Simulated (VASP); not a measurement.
# How long does r²SCAN take for ScZn?

The system is a crystal of composition ScZn. A run at the r²SCAN level (2 atoms, 18×18×18 k mesh) finished in 6.8 min in VASP, with 1 MPI rank on an Intel Xeon. Every run below took under ten minutes.

Cell: 2 atoms, space group Fm-3m, edges of 3.926 Å, angles of 60°, 21.40 Å³ per atom. Single points, computed with VASP 6.6.1. Settings: an 18×18×18 k mesh; no spin polarisation. Hardware for each run: 1 MPI rank on an Intel Xeon.

| Method | Basis | Gap (eV) | Pressure (GPa) | Wall time | Notes |
| --- | --- | --- | --- | --- | --- |
| PBE | PAW (Sc_sv, Zn), 500 eV | none | 0.1 | 98 s | also fields on a grid |
| r²SCAN | PAW (Sc_sv, Zn), 550 eV | none | −1.1 | 6.8 min |  |

No cost ratio is given, since the runs differ in settings. The time of r²SCAN includes a first step with PBE, which took 91 s.

Each step of the r²SCAN run was launched with `mpirun -np 1 vasp_std > vasp.out`.

Times are wall-clock times, each measured once on a shared host, where other jobs can slow it. The results hold for the settings shown, and need not be converged.
